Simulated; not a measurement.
What r²SCAN and CCSD(T) cost for GaNH2OF2

GaNH2OF2 (SMILES N[O][Ga]([F])[F]) has 7 atoms, and is taken here as neutral and with spin multiplicity 1. A run at the CCSD(T)/def2-SVP level (98 basis functions) finished in 55 s, on 1 thread of an AMD EPYC (Zen 3). Every run below took under a minute.

Neighbour distances: Ga–F 1.73 to 1.74 Å, Ga–O 1.78 Å, N–O 1.41 Å, N–H 1.02 Å. Single points, computed with an electronic-structure code. Each one ran with 1 thread of an AMD EPYC (Zen 3).

Method   Basis                       Energy (hartree)  Correlation energy (hartree)  HOMO–LUMO gap (eV)  Dipole (D)  Wall time  Notes
PBE0     def2-TZVPD (229 functions)  −2255.32282       –                             5.29                1.63        42 s       also forces
MP2      def2-TZVPP (200 functions)  −2253.95842       −1.17118                      –                   –           21 s       13 frozen orbitals
CCSD(T)  def2-SVP (98 functions)     −2253.08084       −0.96272                      –                   –           55 s       13 frozen orbitals

No ratio to PBE0/def2-TZVPD is drawn for MP2/def2-TZVPP or CCSD(T)/def2-SVP, since the runs differ in settings.

Another geometry was used too. Neighbour distances: Ga–F 1.78 to 1.81 Å, Ga–O 1.93 Å, N–O 1.34 Å, N–H 1.02 Å. Single point, computed with an electronic-structure code. Settings: def2-SVP (98 functions); no search from other starts. r²SCAN-D4 took 7.2 s on 1 thread of an AMD EPYC (Zen 3). Result: energy −2255.07431 hartree.

The CCSD(T)/def2-SVP run was launched with:
    dft run input.yaml --threads 1 --pin off --max-ram 2610MiB --events-out events.jsonl --progress --plain --runs-dir runs

Times are wall-clock times, each measured once on a host shared with other jobs, which makes it rough. The times of the program are those of a development build of December 2026. Unless noted, its times include a search for a lower state from other starts. The results hold for the settings shown, and need not be converged.
